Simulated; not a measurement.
# LiGa63O96: results and run times by method

The system is a supercell of composition LiGa63O96. A run at the HSE06 level (160 atoms, 1×1×1 shifted k mesh) finished in 2.5 min, on one NVIDIA GB200 GPU and 8 threads of an Arm Neoverse V2. Every run below took under five minutes.

Cell: 160 atoms, edges of 12.277, 12.189 and 11.621 Å, angles of 90°, 103.7° and 90°, 10.56 Å³ per atom. Single point with forces, populations and analysis of states, run with an electronic-structure code. Settings: plane waves to 420 eV with PAW; a 1×1×1 shifted k mesh; no spin polarisation; symmetry off. HSE06 took 2.5 min on one NVIDIA GB200 GPU and 8 threads of an Arm Neoverse V2. Result: gap 0.32 eV, largest force 0.407 eV/Å.

Starting cell: 160 atoms, edges of 12.277, 12.189 and 11.621 Å, angles of 90°, 103.7° and 90°, 10.56 Å³ per atom. Its atoms' positions may differ from those above. Relaxation of the atoms, computed with an electronic-structure code. Further output: populations. Settings: plane waves to 420 eV with PAW; a 1×1×1 shifted k mesh; no spin polarisation; symmetry off. PBEsol took 13 s on one NVIDIA GB200 GPU and 8 threads of an Arm Neoverse V2. Result: gap 0.04 eV.

The HSE06 run was launched with `dft run in.yaml --threads 8 --pin off --max-ram 118750MiB --runs-dir r --events-out ev --progress --plain --backend cuda --devices 0, --max-vram 170GiB`.

Times are wall-clock times, each measured once on a host shared with other jobs, which makes it rough. Other jobs may have used the GPU too. The program was a development build of December 2026, and later builds may differ in speed. Gaps lie between the cell's highest filled and lowest empty level on the k mesh. The results hold for the settings shown, and need not be converged.
